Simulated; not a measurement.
# How long does HSE06 take for CdH2?

The system is a crystal of composition CdH2. A run at the HSE06 level (6 atoms, 2×2×4 k mesh) finished in 6.3 s, on 4 threads of an Arm Neoverse V1. Every run below took under ten seconds.

Cell: 6 atoms, space group P4_2/mnm, edges of 4.726, 4.726 and 3.119 Å, angles of 90°, 11.61 Å³ per atom. Single points with forces and stress, run with an electronic-structure code. Settings: plane waves to 420 eV with PAW; no spin polarisation. Each one ran with 4 threads of an Arm Neoverse V1.
- PBE (4×4×6 mesh): 0.78 s; gap 0.76 eV, pressure 1.6 GPa, largest force 0.019 eV/Å
- HSE06 (2×2×4 mesh; also fields on a grid): 6.3 s; gap 2.19 eV, pressure 1.1 GPa, largest force 0.046 eV/Å

No cost ratio is given, since the runs differ in settings.

The HSE06 run was launched with `dft run input.yaml --threads 4 --pin off --max-ram 4608MiB --backend cpu --events-out ev --progress --plain --runs-dir out`.

Each time is the wall time of a single run on a host shared with other jobs, which makes it rough. The times of the program are those of a development build of December 2026. Gaps are read on the k mesh, which can miss the band edges. The results hold for the settings shown, and need not be converged.
